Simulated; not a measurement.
# Timings for B2SiH5: PBE, CCSD(T) and more

B2SiH5 has 8 atoms, and is taken here as neutral and with spin multiplicity 2. A run at the CCSD(T)/def2-TZVPP level (174 basis functions) finished in 66 s, on 2 threads of an Arm Neoverse V2. Every run below took under five minutes.

Neighbour distances: B–Si 1.98 Å, B–B 1.49 Å, Si–H 1.49 Å, B–H 1.18 to 1.40 Å. Single points, run with an electronic-structure code. Settings: def2-TZVPP (174 functions); unrestricted. Each run used 2 threads of an Arm Neoverse V2.
- PBE-D4: 2.6 s; energy −341.86881 hartree
- r²SCAN-D4: 6.0 s; energy −342.04990 hartree
- B3LYP-D4: 3.5 s; energy −342.15521 hartree
- PBE0-D4: 3.5 s; energy −341.91479 hartree
- ωB97M-V: 11 s; energy −342.04440 hartree
- CCSD(T) (7 frozen orbitals): 66 s; energy −341.51434 hartree, correlation energy −0.37848 hartree

No ratio to PBE-D4 is drawn for the higher levels, because of different settings or searches for a lower state.

The CCSD(T) run was launched with `dft run in.yaml --threads 2 --pin off --events-out ev --progress --plain --max-ram 4352MiB`.

Times are wall-clock times, each measured once on a host shared with other jobs, which makes it rough. The program was a development build of December 2026, and later builds may differ in speed. Unless noted, its times include a search for a lower state from other starts. Results belong to these settings; their convergence is not shown here.
